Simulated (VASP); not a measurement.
# Y: results and run times by method

The system is a crystal of composition Y. A run at the r²SCAN level (3 atoms, 6×6×6 k mesh) took 42 min in VASP, with 1 MPI rank on an AMD EPYC 7R43 (Zen 3).

Cell: 3 atoms, space group R-3m, edges of 8.976 Å, angles of 23.5°, 33.57 Å³ per atom. Single points with forces and stress, run with VASP 6.6.1. Settings: plane waves to 520 eV with PAW (Y_sv).

| Method | k mesh | Gap (eV) | Pressure (GPa) | Largest force (eV/Å) | Wall time | Hardware | Notes |
| --- | --- | --- | --- | --- | --- | --- | --- |
| PBE | 6×6×6 | none | −1.3 | 0.119 | 12 min | 1 MPI rank, Intel Xeon 6975P-C (Granite Rapids) | spin-polarised; also populations |
| PBEsol | 11×11×11 | none | −3.1 | 0.086 | 43 min | 1 MPI rank, AMD EPYC 7R43 (Zen 3) | no spin polarisation |
| r²SCAN | 6×6×6 | none | −0.3 | 0.103 | 42 min | 1 MPI rank, AMD EPYC 7R43 (Zen 3) | no spin polarisation |
| r²SCAN | 7×7×7 | none | −0.1 | 0.063 | 18 min | 1 MPI rank, Intel Xeon 6975P-C (Granite Rapids) | no spin polarisation |

No ratio to PBE is drawn for r²SCAN (6×6×6 mesh) or r²SCAN (7×7×7 mesh), since the runs differ in hardware or settings. The times of r²SCAN (6×6×6 mesh) and r²SCAN (7×7×7 mesh) include a first step with PBE, which took 6.0 min and 3.9 min.

Each step of the r²SCAN (6×6×6 mesh) run was launched with `mpirun -np 1 vasp_std > vasp.out`.

Times are wall-clock times, each measured once on a shared host, where other jobs can slow it. The results hold for the settings shown, and need not be converged.
